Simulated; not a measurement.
# The cost of calculations on LiBSiHO

LiBSiHO has 5 atoms, and is taken here as neutral and with spin multiplicity 2. A run at the CCSD(T)/def2-TZVPP level (137 basis functions) needed 63 s, on 2 threads of an Arm Neoverse V2. Every run below took under five minutes.

Neighbour distances include: Si–O 1.82 Å, B–Si 1.93 Å, Li–Si 2.55 Å, Li–O 1.83 Å. The geometry need not be a minimum. Single points, run with an electronic-structure code. Settings: def2-TZVPP (137 functions); unrestricted. Each one ran with 2 threads of an Arm Neoverse V2.

| Method | Energy (hartree) | Correlation energy (hartree) | Wall time | Notes |
| --- | --- | --- | --- | --- |
| PBE-D4 | −397.35341 | – | 7.5 s |  |
| r²SCAN-D4 | −397.55079 | – | 27 s |  |
| B3LYP-D4 | −397.67168 | – | 7.5 s |  |
| PBE0-D4 | −397.37916 | – | 11 s |  |
| ωB97M-V | −397.57390 | – | 40 s |  |
| CCSD(T) | −396.97438 | −0.51021 | 63 s | 7 frozen orbitals |

No ratio to PBE-D4 is drawn for the higher levels, because of different settings or searches for a lower state. ⟨S²⟩ of the unrestricted determinant reaches 1.30, against 0.75 for a pure spin state. The T1 diagnostic reaches 0.073, so coupled cluster is less dependable here than usual.

The CCSD(T) run was launched with `dft run in.yaml --threads 2 --pin off --events-out ev --progress --plain --max-ram 4352MiB`.

Each time is the wall time of a single run on a host shared with other jobs, which makes it rough. The program was a development build of December 2026, and later builds may differ in speed. Unless noted, its times include a search for a lower state from other starts. Results belong to these settings; their convergence is not shown here.
